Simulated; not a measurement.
Timings for CH5BrSi: PBE, PBE0 and more

CH5BrSi has 8 atoms, and is taken here with a charge of −1 and with spin multiplicity 2. A run at the PBE0-D4/def2-TZVPD level (182 basis functions) finished in 12 s, on 4 threads of an Arm Neoverse V2, building on an earlier run. Every run below took under a minute.

Neighbour distances: Si–Br 2.23 Å, Si–C 1.86 Å, Si–H 1.48 Å, C–H 1.09 Å. Single points, computed with an electronic-structure code. Settings: def2-TZVPD (182 functions); unrestricted; no search from other starts; started from an earlier run. Hardware for each run: 4 threads of an Arm Neoverse V2.

Method     Energy (hartree)  Wall time
PBE-D4     −2904.21484       5.5 s
r²SCAN-D4  −2904.73902       11 s
PBE0-D4    −2904.33902       12 s

No ratio to PBE-D4 is drawn for r²SCAN-D4 or PBE0-D4, because of a start from an earlier run. The highest filled level lies above zero in at least one run, where the extra charge is then held only by the finite basis.

The PBE0-D4 run was launched with:
    dft run in.yaml --threads 4 --pin off --events-out ev --progress --plain --max-ram 3916MiB

Each time is the wall time of a single run on a host shared with other jobs, which makes it rough. The times of the program are those of a development build of December 2026. Results belong to these settings; their convergence is not shown here.
